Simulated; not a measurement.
# Timings for CH2AlF2: PBE, CCSD(T) and more

CH2AlF2 has 6 atoms, and is taken here with a charge of +1 and with spin multiplicity 1. A run at the CCSD(T)/def2-TZVPP level (163 basis functions) finished in 26 s, on 2 threads of an Intel Xeon Platinum 8488C (Sapphire Rapids).

Neighbour distances: Al–F 1.87 Å, C–F 1.21 to 1.58 Å, Al–H 1.55 Å. Single points, run with an electronic-structure code. Settings: def2-TZVPP (163 functions). Each one ran with 2 threads of an Intel Xeon Platinum 8488C (Sapphire Rapids).

| Method | Energy (hartree) | Correlation energy (hartree) | HOMO–LUMO gap (eV) | Wall time | Notes |
| --- | --- | --- | --- | --- | --- |
| PBE-D4 | −480.76663 | – | – | 1.7 s |  |
| r²SCAN-D4 | −481.00549 | – | – | 3.2 s |  |
| B3LYP-D4 | −481.16959 | – | – | 2.0 s |  |
| PBE0-D4 | −480.78313 | – | 5.31 | 2.1 s |  |
| ωB97M-V | −481.06631 | – | – | 6.5 s |  |
| CCSD(T) | −480.32579 | −0.74658 | – | 26 s | 8 frozen orbitals |

With matching settings and hardware, r²SCAN-D4 took about 1.8 times as long as PBE-D4, ωB97M-V about 3.8 times and CCSD(T) about 15 times.

The CCSD(T) run was launched with `dft run in.yaml --threads 2 --pin off --events-out ev --progress --plain --max-ram 4352MiB`.

Each time is the wall time of a single run on a host shared with other jobs, which makes it rough. The times of the program are those of a development build of December 2026. Unless noted, its times include a search for a lower state from other starts. The results hold for the settings shown, and need not be converged.
